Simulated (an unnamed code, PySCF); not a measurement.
# How long does B97-2 take for C3H3F3O2?

C3H3F3O2 (SMILES FC1OC(F)C(F)O1) has 11 atoms, and is taken here as neutral and with spin multiplicity 1. An NMR calculation at the B97-2/pcSseg-1 level (151 basis functions) finished in 11 s in PySCF, on 1 thread of an Arm Neoverse V2.

Neighbour distances: C–F 1.34 to 1.36 Å, C–O 1.38 to 1.39 Å, C–C 1.53 Å, C–H 1.10 Å. NMR calculations, run with PySCF 2.14.0 (with in-house routines). Settings: pcSseg-1 (151 functions); density fitting. Each one ran with 1 thread of an Arm Neoverse V2.
- KT3: 16 s; mean C shielding 68.1 ppm, mean H shielding 25.22 ppm, HOMO–LUMO gap 9.04 eV
- PBE: 16 s; mean C shielding 59.5 ppm, mean H shielding 25.00 ppm, HOMO–LUMO gap 8.95 eV
- B97-2: 11 s; mean C shielding 69.0 ppm, mean H shielding 25.36 ppm, HOMO–LUMO gap 11.41 eV
- mPW1PW91: 11 s; mean C shielding 67.6 ppm, mean H shielding 25.30 ppm, HOMO–LUMO gap 11.71 eV
- ωB97X-D: 15 s; mean C shielding 68.7 ppm, mean H shielding 25.41 ppm, HOMO–LUMO gap 15.57 eV

On like hardware and at like settings, ωB97X-D took about as long as PBE.

Another geometry was used too. Neighbour distances: C–F 1.36 to 1.37 Å, C–O 1.37 to 1.39 Å, C–C 1.55 Å, C–H 1.09 to 1.10 Å. Single point, run with the unnamed code. Settings: def2-SVP (127 functions); no search from other starts. r²SCAN-D4 result: energy −565.40164 hartree.

The r²SCAN-D4/def2-SVP run was launched with `dft run input.yaml --threads 2 --pin off --max-ram 4350MiB --events-out events.jsonl --progress --plain --runs-dir runs`.

Times are wall-clock times, each measured once on a host shared with other jobs, which makes it rough. The unnamed code was a development build of December 2026. The results hold for the settings shown, and need not be converged.
